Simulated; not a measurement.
# What PBE and PBE0 cost for C4H14Ga2O2

C4H14Ga2O2 has 22 atoms, and is taken here as neutral and with spin multiplicity 3, which need not be its ground state. A run at the PBE0-D4/def2-TZVP level (366 basis functions) took 3.4 min, on 4 threads of an Arm Neoverse V1. Every run below took under five minutes.

Neighbour distances include: Ga–Ga 2.98 Å, Ga–O 1.95 to 1.96 Å, C–O 1.41 to 1.42 Å, C–C 1.51 Å. Single points, run with an electronic-structure code. Settings: def2-TZVP (366 functions); unrestricted; no search from other starts. Each one ran with 4 threads of an Arm Neoverse V1.

| Method | Energy (hartree) | Wall time | Notes |
| --- | --- | --- | --- |
| PBE-D4 | −4160.04797 | 19 s | started from an earlier run |
| r²SCAN-D4 | −4160.81420 | 47 s | started from an earlier run |
| PBE0-D4 | −4160.13127 | 3.4 min |  |

No ratio to PBE-D4 is drawn for r²SCAN-D4 or PBE0-D4, because of different settings or a start from an earlier run.

The PBE0-D4 run was launched with `dft run in.yaml --threads 4 --pin off --events-out ev --progress --plain --max-ram 6963MiB`.

Times are wall-clock times, each measured once on a host shared with other jobs, which makes it rough. The times of the program are those of a development build of December 2026. Results belong to these settings; their convergence is not shown here.
